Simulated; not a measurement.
# How long does HSE06 take for InGa7As8?

The system is a periodic cell of composition InGa7As8. A run at the HSE06 level (64 atoms, 1×1×1 shifted k mesh) took 48 s, on one NVIDIA GB200 GPU and 8 threads of an Arm Neoverse V2. Every run below took under a minute.

Cell: 64 atoms, space group Cc, edges of 11.424 Å, angles of 90°, 23.29 Å³ per atom. Single point with forces, populations and analysis of states, run with an electronic-structure code. Settings: plane waves to 420 eV with PAW; a 1×1×1 shifted k mesh; no spin polarisation; symmetry off. HSE06 took 48 s on one NVIDIA GB200 GPU and 8 threads of an Arm Neoverse V2. Result: largest force 0.048 eV/Å.

At one k point in this cell, the results of HSE06 may be off.

Starting cell: 64 atoms, space group P1, edges of 11.423 Å, angles of 90°, 23.29 Å³ per atom. Relaxation of the atoms and part of the cell, computed with an electronic-structure code. Further output: populations. Settings: plane waves to 420 eV with PAW; a 1×1×1 shifted k mesh; no spin polarisation; symmetry off. PBEsol took 7.6 s on one NVIDIA GB200 GPU and 8 threads of an Arm Neoverse V2. Result: relaxed volume 23.29 Å³/atom, gap 1.22 eV.

The HSE06 run was launched with `dft run in.yaml --threads 8 --pin off --max-ram 118750MiB --runs-dir r --events-out ev --progress --plain --backend cuda --devices 0, --max-vram 170GiB`.

Times are wall-clock times, each measured once on a host shared with other jobs, which makes it rough. Other jobs may have used the GPU too. The program was a development build of December 2026, and later builds may differ in speed. Gaps are read on the k mesh, which can miss the band edges. Results belong to these settings; their convergence is not shown here.
